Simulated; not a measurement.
# La36O53F at 3 levels of theory: results, times and hardware

The system is a supercell of composition La36O53F with a charge of −1 per cell. A run at the HSE06 level (90 atoms, 1×1×1 k mesh) needed 6.3 min, on 8 threads of an Intel Xeon Platinum 8259CL (Cascade Lake), building on an earlier run. Every run below took under ten minutes.

Cell: 90 atoms, edges of 11.822, 11.822 and 12.376 Å, angles of 90°, 90° and 120°, 16.64 Å³ per atom. Single points with forces, run with an electronic-structure code. Settings: no spin polarisation. Each run used 8 threads of an Intel Xeon Platinum 8259CL (Cascade Lake).
- PBE (plane waves to 420 eV with PAW (an earlier set); 2×2×2 shifted mesh; started from an earlier run; also populations and analysis of states): 2.3 min; gap 0.10 eV, largest force 0.115 eV/Å
- r²SCAN (plane waves to 500 eV with PAW (an earlier set); 1×1×1 mesh): 36 s; gap 0.43 eV, largest force 0.090 eV/Å
- HSE06 (plane waves to 420 eV with PAW (an earlier set); 1×1×1 mesh; started from an earlier run; also populations and analysis of states): 6.3 min; gap 0.66 eV, largest force 0.225 eV/Å

No ratio to PBE is drawn for r²SCAN or HSE06, since the runs differ in settings. At one k point in this cell, the results of HSE06 may be off.

The HSE06 run was launched with `dft run input.yaml --threads 8 --pin off --max-ram 19783MiB --backend cpu --events-out ev --progress --plain --runs-dir out`.

Each time is the wall time of a single run on a host shared with other jobs, which makes it rough. The program was a development build of December 2026, and later builds may differ in speed. Gaps lie between the cell's highest filled and lowest empty level on the k mesh. Results belong to these settings; their convergence is not shown here.
